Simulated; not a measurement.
# How long does B3LYP take for Zn2H2F2?

Zn2H2F2 has 6 atoms, and is taken here with a charge of +1 and with spin multiplicity 2. A run at the B3LYP-D4/def2-TZVP level (170 basis functions) took 12 s, on 2 threads of an Arm Neoverse V1, building on an earlier run.

Neighbour distances: Zn–Zn 2.94 Å, Zn–F 1.93 Å, Zn–H 1.52 Å. Single points, run with an electronic-structure code. Settings: def2-TZVP (170 functions); unrestricted; no search from other starts; started from an earlier run. Each one ran with 2 threads of an Arm Neoverse V1.

| Method | Energy (hartree) | Wall time |
| --- | --- | --- |
| PBE-D4 | −3758.74492 | 6.5 s |
| r²SCAN-D4 | −3759.36321 | 15 s |
| B3LYP-D4 | −3759.56844 | 12 s |
| PBE0-D4 | −3758.76678 | 12 s |
| ωB97M-V | −3759.19159 | 32 s |

No ratio to PBE-D4 is drawn for the higher levels, because of a start from an earlier run.

The B3LYP-D4 run was launched with `dft run in.yaml --threads 2 --pin off --events-out ev --progress --plain --max-ram 4352MiB`.

Each time is the wall time of a single run on a host shared with other jobs, which makes it rough. The program was a development build of December 2026, and later builds may differ in speed. Results belong to these settings; their convergence is not shown here.
